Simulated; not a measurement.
The cost of calculations on AlHCl2

AlHCl2 has 4 atoms, and is taken here as neutral and with spin multiplicity 1. A geometry optimisation at the PBE0-D4/def2-SVP level (59 basis functions) took 17 s, on 1 thread of an Arm Neoverse V1. Every run below took under a minute.

Neighbour distances at the start: Al–Cl 2.14 Å, Cl–H 1.33 Å. No bond of normal length joins AlCl and HCl, which come within 2.76 Å. Geometry optimisation, computed with an electronic-structure code. Settings: def2-SVP (59 functions). PBE0-D4 took 17 s on 1 thread of an Arm Neoverse V1. Result: energy −1162.70193 hartree, dipole 2.96 D.

Neighbour distances at the start: Al–Cl 2.15 Å, Cl–H 1.33 Å. No bond of normal length joins AlCl and HCl, which come within 2.76 Å. Geometry optimisation, run with an electronic-structure code. Settings: 6-31G* (59 functions). r²SCAN-D4 took 49 s on 1 thread of an Arm Neoverse V2. Result: energy −1163.33819 hartree, dipole 3.23 D.

The PBE0-D4/def2-SVP run was launched with:
    dft run input.yaml --threads 1 --pin off --max-ram 2048MiB --backend cpu --events-out ev --progress --plain --runs-dir out

Times are wall-clock times, each measured once on a host shared with other jobs, which makes it rough. The program was a development build of December 2026, and later builds may differ in speed. Unless noted, its times include a search for a lower state from other starts. The results hold for the settings shown, and need not be converged.
